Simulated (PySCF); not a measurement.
# Timings for C2H6BrOPSi: PBE0 and B3LYP

C2H6BrOPSi (SMILES C=CO[SiH](P)Br) has 12 atoms, and is taken here as neutral and with spin multiplicity 1. A TDDFT calculation at the B3LYP/def2-SVPD level (200 basis functions) finished in 29 s in PySCF, on 1 thread of an Arm Neoverse V1. Every run below took under a minute.

Neighbour distances include: Si–Br 2.23 Å, Si–P 2.24 Å, Si–O 1.67 Å, C–O 1.35 Å. TDDFT calculation with polarisability, run with PySCF 2.14.0 (with in-house routines). Settings: def2-SVPD (200 functions); density fitting; continuum solvent, acetonitrile. B3LYP (6 singlets) took 29 s on 1 thread of an Arm Neoverse V1. Result: lowest singlet excitation 5.71 eV, HOMO–LUMO gap 6.46 eV.

Another geometry was used too. Neighbour distances include: Si–Br 2.22 Å, Si–P 2.23 Å, Si–O 1.62 Å, C–O 1.36 Å. TDDFT calculation with polarisability and fields on a grid, run with PySCF 2.14.0 (with in-house routines). Settings: def2-SVPD (200 functions); density fitting. PBE0 (6 singlets and 2 triplets) took 36 s on 1 thread of an Arm Neoverse V2. Result: lowest singlet excitation 6.19 eV, HOMO–LUMO gap 7.13 eV.

Times are wall-clock times, each measured once on a shared host, where other jobs can slow it. Results belong to these settings; their convergence is not shown here.
